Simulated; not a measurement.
# How long does r²SCAN take for CuGa3?

The system is a crystal of composition CuGa3. A run at the r²SCAN level (4 atoms, 12×12×10 k mesh) took 77 s, on 1 thread of an Intel Xeon 6975P-C (Granite Rapids). Every run below took under five minutes.

Cell: 4 atoms, space group P-3m1, edges of 4.065, 4.065 and 4.918 Å, angles of 90°, 90° and 120°, 17.59 Å³ per atom. Single points with forces, stress, bands on a path, DOS, Bader charges and populations, run with an electronic-structure code. Settings: a 12×12×10 k mesh; no spin polarisation. Each one ran with 1 thread of an Intel Xeon 6975P-C (Granite Rapids).

| Method | Basis | Gap (eV) | Pressure (GPa) | Largest force (eV/Å) | Wall time | Notes |
| --- | --- | --- | --- | --- | --- | --- |
| PBE | PAW, 420 eV | none | 0.0 | 0.004 | 51 s | also fields on a grid |
| PBEsol | PAW, 420 eV | none | −4.2 | 0.077 | 52 s | also fields on a grid |
| r²SCAN | PAW, 500 eV | none | −3.8 | 0.071 | 77 s |  |

No ratio to PBE is drawn for r²SCAN, since the runs differ in settings.

The r²SCAN run was launched with `dft run input.yaml --threads 1 --pin off --max-ram 2560MiB --backend cpu --events-out ev --progress --plain --runs-dir out`.

Each time is the wall time of a single run on a shared host, where other jobs can slow it. The times of the program are those of a development build of December 2026. Results belong to these settings; their convergence is not shown here.
